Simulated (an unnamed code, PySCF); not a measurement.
C5H10P2 at 4 levels of theory: results, times and hardware

C5H10P2 (SMILES PPC1=CCCC1) has 17 atoms, and is taken here as neutral and with spin multiplicity 1. A run at the CCSD(T)/def2-SVP level (156 basis functions) took 32 s in the unnamed code, on 4 threads of an Arm Neoverse V1.

Neighbour distances include: P–P 2.26 Å, C–P 1.83 Å, C–C 1.35 to 1.55 Å, P–H 1.43 Å. Single points, run with the unnamed code. Each one ran with 4 threads of an Arm Neoverse V1.

Method   Basis                       Energy (hartree)  Correlation energy (hartree)  Wall time  Notes
MP2      def2-TZVPP (379 functions)  −877.84542        −1.13815                      15 s       15 frozen orbitals
CCSD(T)  def2-SVP (156 functions)    −877.30478        −1.04496                      32 s       15 frozen orbitals

No cost ratio is given, since the runs differ in settings.

Another geometry was used too. Neighbour distances include: P–P 2.17 Å, C–P 1.81 Å, C–C 1.33 to 1.54 Å, P–H 1.39 to 1.40 Å. TDDFT calculation with polarisability and fields on a grid, run with PySCF 2.14.0 (with in-house routines). Settings: def2-SVPD (228 functions); density fitting; PBE0 (6 singlets and 2 triplets). Result: lowest singlet excitation 4.96 eV, HOMO–LUMO gap 6.10 eV.

Neighbour distances include: P–P 2.17 Å, C–P 1.81 Å, C–C 1.33 to 1.54 Å, P–H 1.39 to 1.40 Å. Single point, run with the unnamed code. Settings: def2-SVP (156 functions); no search from other starts. r²SCAN-D4 took 2.3 s on 4 threads of an Arm Neoverse V1. Result: energy −878.70456 hartree.

The CCSD(T)/def2-SVP run was launched with:
    dft run input.yaml --threads 4 --pin off --max-ram 7830MiB --events-out events.jsonl --progress --plain --runs-dir runs

Times are wall-clock times, each measured once on a host shared with other jobs, which makes it rough. The times of the unnamed code are those of a development build of December 2026. Unless noted, its times include a search for a lower state from other starts. The results hold for the settings shown, and need not be converged.
